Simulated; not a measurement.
# Timings for CH2FSi: r²SCAN and PBE0

CH2FSi (SMILES C=[Si-]F) has 5 atoms, and is taken here with a charge of −1 and with spin multiplicity 3, which need not be its ground state. A run at the PBE0/def2-TZVPD level (138 basis functions) finished in 12 s, on 1 thread of an Intel Xeon Platinum 8488C (Sapphire Rapids). Every run below took under a minute.

Neighbour distances: Si–F 1.75 Å, Si–C 1.76 Å, C–H 1.10 Å. Single point, run with an electronic-structure code. Settings: def2-TZVPD (138 functions); unrestricted. PBE0 took 12 s on 1 thread of an Intel Xeon Platinum 8488C (Sapphire Rapids). Result: energy −428.38220 hartree.

Another geometry was used too. Neighbour distances: Si–F 1.83 Å, Si–C 1.77 Å, C–H 1.09 to 1.10 Å. Single point, run with an electronic-structure code. Settings: def2-SVPD (83 functions); unrestricted; no search from other starts. r²SCAN-D4 took 2.4 s on 1 thread of an Intel Xeon Platinum 8488C (Sapphire Rapids). Result: energy −428.29368 hartree.

The highest filled level lies above zero in at least one run, where the extra charge is then held only by the finite basis.

The PBE0/def2-TZVPD run was launched with `dft run input.yaml --threads 1 --pin off --max-ram 2610MiB --events-out events.jsonl --progress --plain --runs-dir runs`.

Each time is the wall time of a single run on a host shared with other jobs, which makes it rough. The times of the program are those of a development build of December 2026. Unless noted, its times include a search for a lower state from other starts. Results belong to these settings; their convergence is not shown here.
